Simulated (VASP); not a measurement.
# Timings for MoSe3: PBE and r²SCAN

The system is a crystal of composition MoSe3. A run at the r²SCAN level (8 atoms, 6×6×6 k mesh) needed 10 min in VASP, with 1 MPI rank on an AMD EPYC (Zen 5).

Cell: 8 atoms, space group P-31m, edges of 5.933, 5.933 and 5.789 Å, angles of 90°, 90° and 120°, 22.06 Å³ per atom. Single points with forces and stress, computed with VASP 6.6.1. Settings: a 6×6×6 k mesh; no spin polarisation.

| Method | Basis | Gap (eV) | Pressure (GPa) | Largest force (eV/Å) | Wall time | Hardware |
| --- | --- | --- | --- | --- | --- | --- |
| PBE | PAW (Mo_sv, Se), 500 eV | none | 0.1 | 0.022 | 2.4 min | 1 MPI rank, Intel Xeon |
| r²SCAN | PAW (Mo_sv, Se), 550 eV | none | −0.8 | 0.272 | 10 min | 1 MPI rank, AMD EPYC (Zen 5) |

No ratio is drawn from the two times, since the runs differ in hardware and settings. The time of r²SCAN includes a first step with PBE, which took 3.3 min.

Each step of the r²SCAN run was launched with `mpirun -np 1 vasp_std > vasp.out`.

Each time is the wall time of a single run on a shared host, where other jobs can slow it. The results hold for the settings shown, and need not be converged.
